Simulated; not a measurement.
# How long does CCSD(T) take for C3H8ClFSi?

C3H8ClFSi (SMILES CC(F)C[SiH2]Cl) has 14 atoms, and is taken here as neutral and with spin multiplicity 1. A run at the CCSD(T)/def2-SVP level (132 basis functions) took 17 s, on 4 threads of an Arm Neoverse V1.

Neighbour distances include: Si–Cl 2.09 Å, Si–C 1.89 Å, C–F 1.40 Å, C–C 1.52 Å. Single points, run with an electronic-structure code. Each run used 4 threads of an Arm Neoverse V1.

| Method | Basis | Energy (hartree) | Correlation energy (hartree) | Wall time | Notes |
| --- | --- | --- | --- | --- | --- |
| MP2 | def2-TZVPP (320 functions) | −967.38899 | −1.08154 | 7.2 s | 14 frozen orbitals |
| CCSD(T) | def2-SVP (132 functions) | −966.72440 | −0.93260 | 17 s | 14 frozen orbitals |

No ratio is drawn from the two times, since the runs differ in settings.

Another geometry was used too. Neighbour distances include: Si–Cl 2.02 Å, Si–C 1.91 Å, C–F 1.39 Å, C–C 1.52 Å. Single point, computed with an electronic-structure code. Settings: def2-SVP (132 functions); no search from other starts. r²SCAN-D4 took 1.9 s on 4 threads of an Arm Neoverse V1. Result: energy −968.14951 hartree.

The CCSD(T)/def2-SVP run was launched with `dft run input.yaml --threads 4 --pin off --max-ram 7830MiB --events-out events.jsonl --progress --plain --runs-dir runs`.

Times are wall-clock times, each measured once on a shared host, where other jobs can slow it. The times of the program are those of a development build of December 2026. Unless noted, its times include a search for a lower state from other starts. The results hold for the settings shown, and need not be converged.
